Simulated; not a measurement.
Timings for C3H6AlLi: HF and r²SCAN

C3H6AlLi has 11 atoms, and is taken here as neutral and with spin multiplicity 1. A run at the r²SCAN-D4/def2-SVP level (99 basis functions) finished in 6.0 s, on 2 threads of an AMD EPYC (Zen 3). Every run below took under ten seconds.

Neighbour distances include: Al–C 2.11 Å, Li–Al 2.48 Å, C–C 1.35 to 1.45 Å, Li–C 2.25 Å. Single points, run with an electronic-structure code. Hardware for each run: 2 threads of an AMD EPYC (Zen 3).

Method     Basis                    Energy (hartree)  Wall time  Notes
r²SCAN-D4  def2-SVP (99 functions)  −367.55137        6.0 s      no search from other starts
HF         STO-3G (35 functions)    −362.02690        1.1 s

No ratio is drawn from the two times, since the runs differ in settings.

The r²SCAN-D4/def2-SVP run was launched with:
    dft run input.yaml --threads 2 --pin off --max-ram 4350MiB --events-out events.jsonl --progress --plain --runs-dir runs

Each time is the wall time of a single run on a host shared with other jobs, which makes it rough. The program was a development build of December 2026, and later builds may differ in speed. Unless noted, its times include a search for a lower state from other starts. Results belong to these settings; their convergence is not shown here.
